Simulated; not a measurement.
# PbSn3S4 at 2 levels of theory: results, times and hardware

The system is a crystal of composition PbSn3S4. A run at the r²SCAN level (8 atoms, 6×8×4 k mesh) took 18 s, on 4 threads of an Intel Xeon Platinum 8581C (Emerald Rapids), building on an earlier run. Every run below took under a minute.

Cell: 8 atoms, space group Pm, edges of 4.407, 4.075 and 11.621 Å, angles of 90°, 90.6° and 90°, 26.09 Å³ per atom. Single points, run with an electronic-structure code. Settings: a 6×8×4 k mesh; no spin polarisation; started from an earlier run. Hardware for each run: 4 threads of an Intel Xeon Platinum 8581C (Emerald Rapids).
- PBE (plane waves to 420 eV with PAW; also bands on a path): 37 s; gap 0.91 eV
- r²SCAN (plane waves to 500 eV with PAW; also analysis of states): 18 s; gap 1.11 eV

No cost ratio is given, since the runs differ in settings.

The r²SCAN run was launched with `dft run input.yaml --threads 4 --pin off --max-ram 8192MiB --backend cpu --events-out ev --progress --plain --runs-dir out`.

Each time is the wall time of a single run on a shared host, where other jobs can slow it. The times of the program are those of a development build of December 2026. Gaps are read on the k mesh, which can miss the band edges. Results belong to these settings; their convergence is not shown here.
